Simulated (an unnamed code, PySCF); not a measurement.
# What PBE and CCSD(T) cost for AsH2F

AsH2F has 4 atoms, and is taken here as neutral and with spin multiplicity 1. A run at the CCSD(T)/def2-QZVPP level (206 basis functions) needed 96 s in the unnamed code, on 1 thread of an Arm Neoverse V2.

Neighbour distances: As–F 1.75 Å, As–H 1.62 Å. Single points, computed with the unnamed code. Each run used 1 thread of an Arm Neoverse V2.

| Method | Basis | Energy (hartree) | Correlation energy (hartree) | Wall time | Notes |
| --- | --- | --- | --- | --- | --- |
| BLYP | cc-pVDZ (51 functions) | −2336.80810 | – | 7.5 s | unrestricted |
| PBE | cc-pVDZ (51 functions) | −2336.33862 | – | 12 s | unrestricted |
| r²SCAN | cc-pVDZ (51 functions) | −2336.72254 | – | 15 s | unrestricted |
| HF | cc-pVDZ (51 functions) | −2334.66032 | – | 1.5 s | unrestricted |
| B3LYP | cc-pVDZ (51 functions) | −2336.81366 | – | 6.5 s | unrestricted |
| PBE0 | cc-pVDZ (51 functions) | −2336.40205 | – | 7.0 s | unrestricted |
| ωB97M-V | cc-pVDZ (51 functions) | −2336.60638 | – | 28 s | unrestricted |
| B2PLYP | cc-pVDZ (51 functions) | −2336.26988 | – | 8.0 s | 15 frozen orbitals; unrestricted |
| MP2 | def2-mTZVP (61 functions) | −2335.01839 | −0.29115 | 3.2 s | 15 frozen orbitals; unrestricted |
| RPA@PBE | cc-pVDZ (51 functions) | −2335.10964 | −0.48655 | 11 s | 15 frozen orbitals; unrestricted |
| CCSD(T) | cc-pVDZ (51 functions) | −2334.94317 | −0.34362 | 5.0 s | 15 frozen orbitals |
| CCSD(T) | def2-QZVPP (206 functions) | −2335.21918 | −0.48244 | 96 s | 15 frozen orbitals |
| CCSDT(Q) | cc-pVDZ (51 functions) | −2334.94658 | −0.34703 | 14 s | 15 frozen orbitals |

On like hardware and at like settings, CCSDT(Q)/cc-pVDZ took about 2.8 times as long as CCSD(T)/cc-pVDZ. ⟨S²⟩ of the unrestricted determinant reaches 1.09, against 0.00 for a pure spin state. CCSDT(Q)/cc-pVDZ lies 3.41 millihartree below CCSD(T)/cc-pVDZ.

Another geometry was used too. Neighbour distances: As–F 1.75 Å, As–H 1.53 Å. Single points, computed with PySCF 2.14.0. Settings: def2-TZVPP (107 functions); density fitting. Each one ran with 1 thread of an Intel Xeon 6975P-C (Granite Rapids).

| Method | Energy (hartree) | HOMO–LUMO gap (eV) | Dipole (D) | Notes |
| --- | --- | --- | --- | --- |
| PBE-D4 | −2336.53476 | 4.81 | 1.80 |  |
| r²SCAN-D4 | −2336.91474 | 5.37 | 1.86 |  |
| B3LYP-D4 | −2337.01615 | 6.57 | 1.98 |  |
| PBE-QIDH | −2336.21442 | – | – | 15 frozen orbitals |

The CCSD(T)/def2-QZVPP run was launched with `dft run in.yaml --threads 1 --pin off --events-out ev --progress --plain --max-ram 2393MiB`.

Each time is the wall time of a single run on a host shared with other jobs, which makes it rough. The times of the unnamed code are those of a development build of December 2026. Unless noted, its times include a search for a lower state from other starts. The results hold for the settings shown, and need not be converged.
